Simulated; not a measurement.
# CH6BSn: results and run times by method

CH6BSn (SMILES C[BH2]->[SnH]) has 9 atoms, and is taken here as neutral and with spin multiplicity 2. A run at the r²SCAN-D4/def2-SVP level (84 basis functions) finished in 4.2 s, on 2 threads of an Intel Xeon at 2.5 GHz (Skylake/Cascade Lake). Every run below took under ten seconds.

Neighbour distances include: B–Sn 2.47 Å, B–C 1.61 Å, Sn–H 1.86 Å, C–H 1.09 Å. Single points, run with an electronic-structure code. Settings: unrestricted. Each one ran with 2 threads of an Intel Xeon at 2.5 GHz (Skylake/Cascade Lake).
- r²SCAN-D4 (def2-SVP, 84 functions; no search from other starts; core potential): 4.2 s; energy −280.77912 hartree
- HF (STO-3G, 43 functions): 2.0 s; energy −6028.47934 hartree

No ratio is drawn from the two times, since the runs differ in settings.

The r²SCAN-D4/def2-SVP run was launched with `dft run input.yaml --threads 2 --pin off --max-ram 4350MiB --events-out events.jsonl --progress --plain --runs-dir runs`.

Times are wall-clock times, each measured once on a shared host, where other jobs can slow it. The times of the program are those of a development build of December 2026. Unless noted, its times include a search for a lower state from other starts. The results hold for the settings shown, and need not be converged.
